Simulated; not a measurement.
The cost of calculations on C5H8N2

C5H8N2 (SMILES Cc1c[nH]c(C)n1) has 15 atoms, and is taken here as neutral and with spin multiplicity 1. A run at the CCSD(T)/def2-SVP level (138 basis functions) needed 19 s, on 2 threads of an AMD EPYC 9R45 (Zen 5).

Neighbour distances: C–N 1.32 to 1.38 Å, C–C 1.38 to 1.50 Å, N–H 1.01 Å, C–H 1.09 to 1.10 Å. Single points, run with an electronic-structure code. Hardware for each run: 2 threads of an AMD EPYC 9R45 (Zen 5).

Method   Basis                       Energy (hartree)  Correlation energy (hartree)  Wall time  Notes
MP2      def2-TZVPP (329 functions)  −304.24018        −1.22801                      7.5 s      7 frozen orbitals
CCSD(T)  def2-SVP (138 functions)    −303.77212        −1.09520                      19 s       7 frozen orbitals

No cost ratio is given, since the runs differ in settings.

Another geometry was used too. Neighbour distances: C–N 1.30 to 1.37 Å, C–C 1.37 to 1.49 Å, N–H 1.01 Å, C–H 1.07 to 1.09 Å. Single point, computed with an electronic-structure code. Settings: def2-SVP (138 functions); no search from other starts. r²SCAN-D4 took 1.5 s on 2 threads of an AMD EPYC 9R45 (Zen 5). Result: energy −304.46149 hartree, HOMO–LUMO gap 5.49 eV.

The CCSD(T)/def2-SVP run was launched with:
    dft run input.yaml --threads 2 --pin off --max-ram 5220MiB --events-out events.jsonl --progress --plain --runs-dir runs

Times are wall-clock times, each measured once on a host shared with other jobs, which makes it rough. The program was a development build of December 2026, and later builds may differ in speed. Unless noted, its times include a search for a lower state from other starts. Results belong to these settings; their convergence is not shown here.
